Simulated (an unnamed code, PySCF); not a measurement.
# What r²SCAN cost for C6H10F2

C6H10F2 (SMILES FC1CCCC(F)C1) has 18 atoms, and is taken here as neutral and with spin multiplicity 1. A TDDFT calculation at the PBE0/def2-SVPD level (246 basis functions) finished in PySCF, on 1 thread of an Arm Neoverse V1.

Neighbour distances: C–F 1.38 to 1.39 Å, C–C 1.52 to 1.53 Å, C–H 1.09 to 1.10 Å. Single points, run with the unnamed code. Each run used 4 threads of an Arm Neoverse V1.
- r²SCAN-D4 (def2-SVP, 162 functions; no search from other starts): 2.6 s; energy −433.79290 hartree
- HF (STO-3G, 50 functions): 0.24 s; energy −426.37242 hartree

No cost ratio is given, since the runs differ in settings.

Neighbour distances: C–F 1.38 to 1.39 Å, C–C 1.52 to 1.53 Å, C–H 1.09 to 1.10 Å. TDDFT calculation with polarisability and fields on a grid, run with PySCF 2.14.0 (with in-house routines). Settings: def2-SVPD (246 functions); density fitting; PBE0 (6 singlets and 2 triplets). Result: lowest singlet excitation 8.08 eV, HOMO–LUMO gap 9.20 eV.

The r²SCAN-D4/def2-SVP run was launched with `dft run input.yaml --threads 4 --pin off --max-ram 7830MiB --events-out events.jsonl --progress --plain --runs-dir runs`.

Each time is the wall time of a single run on a shared host, where other jobs can slow it. The unnamed code was a development build of December 2026, and later builds may differ in speed. Unless noted, its times include a search for a lower state from other starts. The results hold for the settings shown, and need not be converged.
